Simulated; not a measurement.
# BeBr3F4 at 2 levels of theory: results, times and hardware

The system is a crystal of composition BeBr3F4. A run at the r²SCAN level (8 atoms, 6×12×4 k mesh) took 59 s, on 1 thread of an Arm Neoverse V2.

Starting cell: 8 atoms, space group P2/m, edges of 6.064, 2.949 and 7.462 Å, angles of 90°, 102.4° and 90°, 16.29 Å³ per atom. Relaxation of cell and atoms, computed with an electronic-structure code. Further output: populations. Settings: plane waves to 420 eV with PAW; a 4×6×4 k mesh; spin-polarised. PBE took 12 min on 1 thread of an Arm Neoverse V2. Result: relaxed volume 21.21 Å³/atom, no gap, net moment 0.37 μB.

Another cell: 8 atoms, space group P2/m, edges of 7.173, 2.703 and 9.338 Å, angles of 90°, 104.4° and 90°, 21.92 Å³ per atom. Single point with forces and stress, computed with an electronic-structure code. Settings: plane waves to 500 eV with PAW; a 6×12×4 k mesh; no spin polarisation. r²SCAN took 59 s on 1 thread of an Arm Neoverse V2. Result: no gap, pressure −1.8 GPa, largest force 0.305 eV/Å.

The r²SCAN run was launched with `dft run input.yaml --threads 1 --pin off --max-ram 2560MiB --backend cpu --events-out ev --progress --plain --runs-dir out`.

Times are wall-clock times, each measured once on a shared host, where other jobs can slow it. The times of the program are those of a development build of December 2026. Some runs may not have reached the lowest state. The results hold for the settings shown, and need not be converged.
